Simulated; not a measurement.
# RuAl at 3 levels of theory: results, times and hardware

The system is a periodic cell of composition RuAl. A run at the r²SCAN level (32 atoms, 2×2×2 k mesh) finished in 4.3 s, on 8 threads of an Intel Xeon Platinum 8488C (Sapphire Rapids). Every run below took under ten seconds.

Cell: 32 atoms, space group Pm-3m, edges of 8.495 Å, angles of 60°, 13.55 Å³ per atom. Single points with forces and stress, run with an electronic-structure code. Settings: a 2×2×2 k mesh; no spin polarisation.
- LDA (plane waves to 420 eV with PAW (an earlier set)): 1.7 s on one NVIDIA H100 GPU and 2 threads of an AMD EPYC 7R13 (Zen 3); no gap, pressure −10.7 GPa
- PBE (plane waves to 420 eV with PAW (an earlier set)): 1.9 s on one NVIDIA H100 GPU and 2 threads of an AMD EPYC 7R13 (Zen 3); no gap, pressure −0.3 GPa
- r²SCAN (plane waves to 500 eV with PAW (an earlier set)): 4.3 s on 8 threads of an Intel Xeon Platinum 8488C (Sapphire Rapids); no gap, pressure −4.8 GPa
- r²SCAN (plane waves to 500 eV with PAW (an earlier set)): 1.8 s on one NVIDIA H100 GPU and 2 threads of an AMD EPYC 7R13 (Zen 3); no gap, pressure −4.8 GPa

No ratio to PBE is drawn for r²SCAN (CPU) or r²SCAN (GPU), since the runs differ in hardware or settings.

The r²SCAN (CPU) run was launched with `dft run input.yaml --threads 8 --pin off --max-ram 18841MiB --backend cpu --events-out ev --progress --plain --runs-dir out`.

Times are wall-clock times, each measured once on a host shared with other jobs, which makes it rough. Other jobs may have used the GPU too. The times of the program are those of a development build of December 2026. The 2×2×2 mesh is coarse, and a denser one would cost more. The results hold for the settings shown, and need not be converged.
